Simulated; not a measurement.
# The cost of calculations on ZnHSCl

ZnHSCl has 4 atoms, and is taken here as neutral and with spin multiplicity 3, which need not be its ground state. A run at the PBE0/def2-TZVPD level (152 basis functions) took 25 s, on 2 threads of an Arm Neoverse N1. Every run below took under a minute.

Neighbour distances: Zn–Cl 2.11 Å, Zn–S 2.17 Å, S–H 1.35 Å. Single point, run with an electronic-structure code. Settings: def2-TZVPD (152 functions); unrestricted. PBE0 took 25 s on 2 threads of an Arm Neoverse N1. Result: energy −2637.79657 hartree.

Another geometry was used too. Neighbour distances: Zn–Cl 2.10 Å, Zn–S 2.16 Å, S–H 1.35 Å. Single point, run with an electronic-structure code. Settings: def2-SVP (72 functions); unrestricted; no search from other starts. r²SCAN-D4 took 4.2 s on 2 threads of an Arm Neoverse N1. Result: energy −2637.70735 hartree.

The PBE0/def2-TZVPD run was launched with `dft run input.yaml --threads 2 --pin off --max-ram 5220MiB --events-out events.jsonl --progress --plain --runs-dir runs`.

Times are wall-clock times, each measured once on a host shared with other jobs, which makes it rough. The times of the program are those of a development build of December 2026. Unless noted, its times include a search for a lower state from other starts. Results belong to these settings; their convergence is not shown here.
